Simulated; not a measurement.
# The cost of calculations on BaSr2I6

The system is a crystal of composition BaSr2I6. A relaxation of cell and atoms at the r²SCAN+rVV10 level (9 atoms, 4×4×2 k mesh) needed 83 s, on 4 threads of an Arm Neoverse V2.

Starting cell: 9 atoms, space group P4/mmm, edges of 6.129, 6.129 and 12.802 Å, angles of 90°, 53.43 Å³ per atom. Relaxation of cell and atoms, run with an electronic-structure code. Further output: fields on a grid. Settings: plane waves to 500 eV with PAW; a 4×4×2 k mesh; no spin polarisation. r²SCAN+rVV10 took 83 s on 4 threads of an Arm Neoverse V2. Result: relaxed volume 54.91 Å³/atom, gap 3.53 eV.

Starting cell: 9 atoms, space group P4/mmm, edges of 5.968, 5.968 and 12.761 Å, angles of 90°, 50.51 Å³ per atom. Relaxation of cell and atoms, run with an electronic-structure code. Further output: fields on a grid. Settings: plane waves to 420 eV with PAW; a 4×4×2 k mesh; no spin polarisation. PBEsol took 36 s on 4 threads of an Arm Neoverse V2. Result: relaxed volume 53.43 Å³/atom, gap 2.99 eV.

The r²SCAN+rVV10 run was launched with `dft run input.yaml --threads 4 --pin off --max-ram 4608MiB --backend cpu --events-out ev --progress --plain --runs-dir out`.

Each time is the wall time of a single run on a shared host, where other jobs can slow it. The program was a development build of December 2026, and later builds may differ in speed. Gaps are read on the k mesh, which can miss the band edges. The results hold for the settings shown, and need not be converged.
